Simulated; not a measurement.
# AlBSiNH3 at 2 levels of theory: results, times and hardware

AlBSiNH3 has 7 atoms, and is taken here as neutral and with spin multiplicity 1. A run at the r²SCAN-D4/def2-SVP level (79 basis functions) finished in 0.69 s, on 2 threads of an Intel Xeon 6975P-C (Granite Rapids). Every run below took under ten seconds.

Neighbour distances include: Si–N 1.61 Å, Al–N 1.98 Å, Al–B 2.06 Å, B–N 1.49 Å. Single points, run with an electronic-structure code. Each one ran with 2 threads of an Intel Xeon 6975P-C (Granite Rapids).
- r²SCAN-D4 (def2-SVP, 79 functions; no search from other starts): 0.69 s; energy −612.95884 hartree, HOMO–LUMO gap 2.50 eV
- HF (STO-3G, 31 functions): 0.12 s; energy −604.41191 hartree

No cost ratio is given, since the runs differ in settings.

The r²SCAN-D4/def2-SVP run was launched with `dft run input.yaml --threads 2 --pin off --max-ram 4350MiB --events-out events.jsonl --progress --plain --runs-dir runs`.

Each time is the wall time of a single run on a shared host, where other jobs can slow it. The times of the program are those of a development build of December 2026. Unless noted, its times include a search for a lower state from other starts. The results hold for the settings shown, and need not be converged.
